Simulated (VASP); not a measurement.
What PBEsol and HSE06 cost for Ge3Si13

The system is a periodic cell of composition Ge3Si13. A run at the HSE06 level (64 atoms, 1×1×1 k mesh) took 7.2 min in VASP, on one NVIDIA H100 GPU and 4 MPI ranks on an AMD EPYC 7R13 (Zen 3).

Cell: 64 atoms, space group P1, edges of 10.945 Å, angles of 90°, 20.49 Å³ per atom. Single points with forces and stress, run with VASP 6.6.1. Settings: no spin polarisation.

Method  Basis                   k mesh         Gap (eV)  Pressure (GPa)  Largest force (eV/Å)  Wall time  Hardware                                              Notes
PBEsol  PAW (Ge_d, Si), 500 eV  1×1×1 shifted  1.00      0.0             0.085                 49 min     1 MPI rank, virtual AMD Turin                         symmetry off
HSE06   PAW (Ge_d, Si), 410 eV  1×1×1          1.20      0.7             0.088                 7.2 min    1 × NVIDIA H100 + 4 MPI ranks, AMD EPYC 7R13 (Zen 3)  PRECFOCK = Fast

No ratio is drawn from the two times, since the runs differ in hardware and settings. The time of HSE06 includes a first step with PBE, which took 99 s. A busy host probably lengthened the runs of PBEsol and HSE06.

Each step of the HSE06 run was launched with:
    mpirun -np 4 vasp_gam > vasp.out

Times are wall-clock times, each measured once on a host shared with other jobs, which makes it rough. Other jobs may have used the GPU too. Gaps are read on the k mesh, which can miss the band edges. Results belong to these settings; their convergence is not shown here.
